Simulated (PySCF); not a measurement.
C8H9B: results and run times by method

C8H9B (SMILES C=CC1=CC=CC=CB1) has 18 atoms, and is taken here as neutral and with spin multiplicity 1. An NMR calculation at the HSE06/def2-SVPD level (252 basis functions) finished in 65 s in PySCF, on 1 thread of an Intel Xeon 6975P-C (Granite Rapids).

Neighbour distances: C–C 1.33 to 1.46 Å, B–C 1.52 to 1.54 Å, C–H 1.08 to 1.09 Å, B–H 1.17 Å. NMR calculations, run with PySCF 2.14.0 (with in-house routines). Settings: density fitting.

Method  Basis                      Mean C shielding (ppm)  Mean H shielding (ppm)  HOMO–LUMO gap (eV)  Wall time  Hardware                                       Notes
B97-D   pcSseg-1 (198 functions)   36.8                    24.60                   2.83                32 s       1 thread, Intel Xeon 6975P-C (Granite Rapids)
HSE06   def2-SVPD (252 functions)  51.9                    24.35                   3.66                65 s       1 thread, Intel Xeon 6975P-C (Granite Rapids)  also field gradients and a triplet excitation
PBE0    pcSseg-1 (198 functions)   35.0                    24.27                   4.42                32 s       1 thread, Arm Neoverse V1                      also field gradients and a triplet excitation

No ratio to B97-D/pcSseg-1 is drawn for HSE06/def2-SVPD or PBE0/pcSseg-1, since the runs differ in hardware or settings.

Each time is the wall time of a single run on a shared host, where other jobs can slow it. The results hold for the settings shown, and need not be converged.
